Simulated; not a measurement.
# Timings for AlCl3: PBE and r²SCAN

The system is a crystal of composition AlCl3. A run at the r²SCAN level (8 atoms, 6×6×6 k mesh) finished in 4.8 min, on 1 thread of an Arm Neoverse N1.

Cell: 8 atoms, space group R-3c, edges of 6.396 Å, angles of 56.4°, 21.20 Å³ per atom. Single points with forces and stress, computed with an electronic-structure code. Settings: a 6×6×6 k mesh; no spin polarisation. Hardware for each run: 1 thread of an Arm Neoverse N1.

| Method | Basis | Gap (eV) | Pressure (GPa) | Largest force (eV/Å) | Wall time | Notes |
| --- | --- | --- | --- | --- | --- | --- |
| PBE | PAW, 420 eV | 3.17 | 0.0 | 0.002 | 19 s |  |
| r²SCAN | PAW, 500 eV | 3.87 | −1.9 | 0.055 | 4.8 min | also bands on a path, DOS, Bader charges, populations and fields on a grid |

No cost ratio is given, since the runs differ in settings.

The r²SCAN run was launched with `dft run input.yaml --threads 1 --pin off --max-ram 2560MiB --backend cpu --events-out ev --progress --plain --runs-dir out`.

Times are wall-clock times, each measured once on a shared host, where other jobs can slow it. The program was a development build of December 2026, and later builds may differ in speed. Gaps are read on the k mesh, which can miss the band edges. Results belong to these settings; their convergence is not shown here.
